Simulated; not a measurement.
The cost of calculations on C2H5AlO

C2H5AlO (SMILES OC=[CH][AlH2]) has 9 atoms, and is taken here as neutral and with spin multiplicity 1. A run at the CCSD(T)/def2-TZVPP level (205 basis functions) took 69 s, on 2 threads of an Arm Neoverse V1.

Neighbour distances include: Al–C 1.91 Å, C–O 1.34 Å, C–C 1.34 Å, Al–H 1.58 to 1.60 Å. Single points, computed with an electronic-structure code. Each run used 2 threads of an Arm Neoverse V1.

Method     Basis                       Energy (hartree)  Correlation energy (hartree)  HOMO–LUMO gap (eV)  Dipole (D)  Wall time  Notes
LDA        def2-TZVPP (205 functions)  −394.57009        –                             3.47                –           1.4 s
revPBE-D4  def2-TZVPP (205 functions)  −396.82665        –                             3.55                –           2.4 s
B97M-V     def2-TZVPP (205 functions)  −396.83539        –                             3.89                –           11 s
r²SCAN-D4  def2-TZVPP (205 functions)  −396.79534        –                             4.00                0.34        5.5 s      also forces
BHLYP-D4   def2-TZVPP (205 functions)  −396.82848        –                             7.19                –           3.0 s
HSE06-D4   def2-TZVPP (205 functions)  −396.60344        –                             4.64                –           3.7 s
PBE0-D4    def2-TZVPP (205 functions)  −396.61796        –                             5.41                –           3.0 s
PBE-QIDH   def2-TZVPP (205 functions)  −396.50007        –                             –                   –           6.0 s      8 frozen orbitals
MP2        def2-QZVPP (391 functions)  −396.16735        −0.68876                      –                   –           21 s       8 frozen orbitals
RPA@PBE    def2-TZVPP (205 functions)  −396.48573        −1.07026                      –                   –           6.0 s      8 frozen orbitals
CCSD(T)    def2-TZVPP (205 functions)  −396.16639        −0.70198                      –                   –           69 s       8 frozen orbitals

On like hardware and at like settings, PBE-QIDH/def2-TZVPP took about 4.1 times as long as LDA/def2-TZVPP, RPA@PBE/def2-TZVPP about 4.1 times and CCSD(T)/def2-TZVPP about 47 times. No ratio to LDA/def2-TZVPP is drawn for r²SCAN-D4/def2-TZVPP or MP2/def2-QZVPP, since the runs differ in settings.

The CCSD(T)/def2-TZVPP run was launched with:
    dft run in.yaml --threads 2 --pin off --events-out ev --progress --plain --max-ram 4352MiB

Each time is the wall time of a single run on a shared host, where other jobs can slow it. The times of the program are those of a development build of December 2026. Unless noted, its times include a search for a lower state from other starts. Results belong to these settings; their convergence is not shown here.
